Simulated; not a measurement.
How long does r²SCAN take for B2SiHCl?

B2SiHCl (SMILES B=B[Si]Cl) has 5 atoms, and is taken here as neutral and with spin multiplicity 1. A run at the r²SCAN-D4/def2-SVP level (69 basis functions) needed 1.1 s, on 1 thread of an Intel Xeon Platinum 8488C (Sapphire Rapids). Every run below took under ten seconds.

Neighbour distances: Si–Cl 2.03 Å, B–Si 1.78 Å, B–B 1.47 Å, B–H 1.16 Å. Single points, computed with an electronic-structure code. Hardware for each run: 1 thread of an Intel Xeon Platinum 8488C (Sapphire Rapids).

Method     Basis                    Energy (hartree)  Wall time  Notes
r²SCAN-D4  def2-SVP (69 functions)  −799.49087        1.1 s      no search from other starts
HF         STO-3G (29 functions)    −789.25980        0.36 s

No cost ratio is given, since the runs differ in settings.

The r²SCAN-D4/def2-SVP run was launched with:
    dft run input.yaml --threads 1 --pin off --max-ram 2610MiB --events-out events.jsonl --progress --plain --runs-dir runs

Times are wall-clock times, each measured once on a host shared with other jobs, which makes it rough. The times of the program are those of a development build of December 2026. Unless noted, its times include a search for a lower state from other starts. The results hold for the settings shown, and need not be converged.
